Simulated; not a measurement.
# How long does PBE0 take for B2H6S2?

B2H6S2 has 10 atoms, and is taken here with a charge of −1 and with spin multiplicity 2. A run at the PBE0-D4/def2-TZVPD level (220 basis functions) took 12 s, on 4 threads of an Arm Neoverse V2, building on an earlier run. Every run below took under a minute.

Neighbour distances: B–S 1.98 Å, S–H 1.37 Å, B–H 1.22 Å. Single points, run with an electronic-structure code. Settings: def2-TZVPD (220 functions); unrestricted; no search from other starts; started from an earlier run. Hardware for each run: 4 threads of an Arm Neoverse V2.

| Method | Energy (hartree) | Wall time |
| --- | --- | --- |
| PBE-D4 | −849.33447 | 5.5 s |
| r²SCAN-D4 | −849.66735 | 11 s |
| PBE0-D4 | −849.41238 | 12 s |

No ratio to PBE-D4 is drawn for r²SCAN-D4 or PBE0-D4, because of a start from an earlier run. The highest filled level lies above zero in at least one run, where the extra charge is then held only by the finite basis.

The PBE0-D4 run was launched with `dft run in.yaml --threads 4 --pin off --events-out ev --progress --plain --max-ram 3916MiB`.

Times are wall-clock times, each measured once on a shared host, where other jobs can slow it. The times of the program are those of a development build of December 2026. Results belong to these settings; their convergence is not shown here.
